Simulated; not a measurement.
How long does CCSDT(Q) take for Al2SiH?

Al2SiH has 4 atoms, and is taken here as neutral and with spin multiplicity 6, which need not be its ground state. A run at the CCSDT(Q)/cc-pVDZ level (59 basis functions) finished in 55 s, on 1 thread of an Arm Neoverse V1. Every run below took under a minute.

Neighbour distances: Al–Si 2.36 to 2.54 Å, Al–H 1.58 Å. Single points, computed with an electronic-structure code. Settings: cc-pVDZ (59 functions). Hardware for each run: 1 thread of an Arm Neoverse V1.

Method            Energy (hartree)  Correlation energy (hartree)  Wall time  Notes
PBE               −774.32493        –                             9.5 s      unrestricted
revPBE            −774.58913        –                             9.5 s      unrestricted
r²SCAN            −774.66568        –                             24 s       unrestricted
HF                −773.17797        –                             3.2 s      unrestricted
B3LYP             −774.78242        –                             10 s       unrestricted
PBE0              −774.39129        –                             9.5 s      unrestricted
ωB97M-V           −774.65478        –                             46 s       unrestricted
B2PLYP            −774.35632        –                             10 s       15 frozen orbitals; unrestricted
MP2               −773.32014        −0.14811                      10 s       15 frozen orbitals; restricted open-shell; also forces
RPA@PBE           −773.48616        −0.34549                      16 s       15 frozen orbitals; unrestricted
SC-NEVPT2(11,11)  −773.32854        –                             16 s       frozen core; restricted open-shell
CCSD(T)           −773.37083        −0.19286                      17 s       15 frozen orbitals; unrestricted
CCSDT(Q)          −773.37555        −0.19757                      55 s       15 frozen orbitals; unrestricted

No ratio to PBE is drawn for the higher levels, because of different settings or searches for a lower state. CCSDT(Q) lies 4.72 millihartree below CCSD(T). The T1 diagnostic reaches 0.076, so coupled cluster is less dependable here than usual.

The CCSDT(Q) run was launched with:
    dft run in.yaml --threads 1 --pin off --events-out ev --progress --plain --max-ram 2393MiB

Each time is the wall time of a single run on a host shared with other jobs, which makes it rough. The times of the program are those of a development build of December 2026. Unless noted, its times include a search for a lower state from other starts. The results hold for the settings shown, and need not be converged.
